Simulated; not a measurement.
# The cost of calculations on HS2

HS2 has 3 atoms, and is taken here with a charge of +1 and with spin multiplicity 3, which need not be its ground state. A run at the CCSD(T)/def2-QZVPP level (170 basis functions) took 15 s, on 4 threads of an Arm Neoverse V1. Every run below took under a minute.

Neighbour distances: S–S 1.96 Å, S–H 1.36 Å. Single points, run with an electronic-structure code. Settings: unrestricted.

| Method | Basis | Energy (hartree) | Correlation energy (hartree) | Wall time | Hardware | Notes |
| --- | --- | --- | --- | --- | --- | --- |
| BLYP | def2-QZVPP (170 functions) | −796.67908 | – | 3.5 s | 1 thread, Arm Neoverse V1 |  |
| PBE | def2-QZVPP (170 functions) | −796.33126 | – | 3.4 s | 1 thread, Arm Neoverse V1 |  |
| B97M-V | def2-QZVPP (170 functions) | −796.45561 | – | 15 s | 1 thread, Arm Neoverse V1 |  |
| r²SCAN | def2-QZVPP (170 functions) | −796.61413 | – | 9.0 s | 1 thread, Arm Neoverse V1 |  |
| HF | def2-QZVPP (170 functions) | −795.36443 | – | 9.0 s | 1 thread, Arm Neoverse V1 |  |
| B3LYP | def2-QZVPP (170 functions) | −796.70235 | – | 6.0 s | 1 thread, Arm Neoverse V1 |  |
| PBE0 | def2-QZVPP (170 functions) | −796.38732 | – | 5.5 s | 1 thread, Arm Neoverse V1 |  |
| ωB97M-V | def2-QZVPP (170 functions) | −796.61396 | – | 16 s | 1 thread, Arm Neoverse V1 |  |
| B2PLYP | def2-QZVPP (170 functions) | −796.41948 | – | 8.5 s | 1 thread, Arm Neoverse V1 | 10 frozen orbitals |
| CCSD(T) | def2-TZVPP (98 functions) | −795.69232 | −0.35106 | 8.5 s | 1 × NVIDIA H100 + 2 threads, AMD EPYC 7R13 (Zen 3) | 10 frozen orbitals |
| CCSD(T) | def2-QZVPP (170 functions) | −795.74048 | −0.37605 | 15 s | 4 threads, Arm Neoverse V1 | 10 frozen orbitals |

No ratio to PBE/def2-QZVPP is drawn for the higher levels, because of different hardware or settings or searches for a lower state. A busy host probably lengthened the run of CCSD(T)/def2-TZVPP.

The CCSD(T)/def2-QZVPP run was launched with `dft run in.yaml --threads 4 --pin off --events-out ev --progress --plain --max-ram 9574MiB`.

Times are wall-clock times, each measured once on a host shared with other jobs, which makes it rough. Other jobs may have used the GPU too. The program was a development build of December 2026, and later builds may differ in speed. Unless noted, its times include a search for a lower state from other starts. Results belong to these settings; their convergence is not shown here.
